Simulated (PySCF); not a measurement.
# How long does HSE06 take for CH3AlCl2Na?

CH3AlCl2Na has 8 atoms, and is taken here with a charge of +1 and with spin multiplicity 1. A run at the HSE06/def2-TZVP level (192 basis functions) took 23 s in PySCF, on 1 thread of an Arm Neoverse N1. Every run below took under a minute.

Neighbour distances include: Al–Cl 2.14 Å, Na–Cl 2.75 Å, Na–Al 3.50 Å, Al–C 1.91 Å. Single points, computed with PySCF 2.14.0 (with in-house routines). Settings: def2-TZVP (192 functions); density fitting. Each run used 1 thread of an Arm Neoverse N1.
- PBE-D3(BJ): 21 s; energy −1364.38388 hartree, HOMO–LUMO gap 5.83 eV
- r²SCAN-D3(BJ): 32 s; energy −1364.93203 hartree, HOMO–LUMO gap 6.61 eV
- HSE06: 23 s; energy −1364.56643 hartree, HOMO–LUMO gap 7.06 eV
- PBE0-D3(BJ): 10 s; energy −1364.50644 hartree, HOMO–LUMO gap 7.79 eV

With matching settings and hardware, PBE0-D3(BJ) took about 0.49 times as long as PBE-D3(BJ). A ratio under one can come from fewer iterations or a quieter host. No ratio to PBE-D3(BJ) is drawn for r²SCAN-D3(BJ), since the runs differ in settings.

Each time is the wall time of a single run on a host shared with other jobs, which makes it rough. The results hold for the settings shown, and need not be converged.
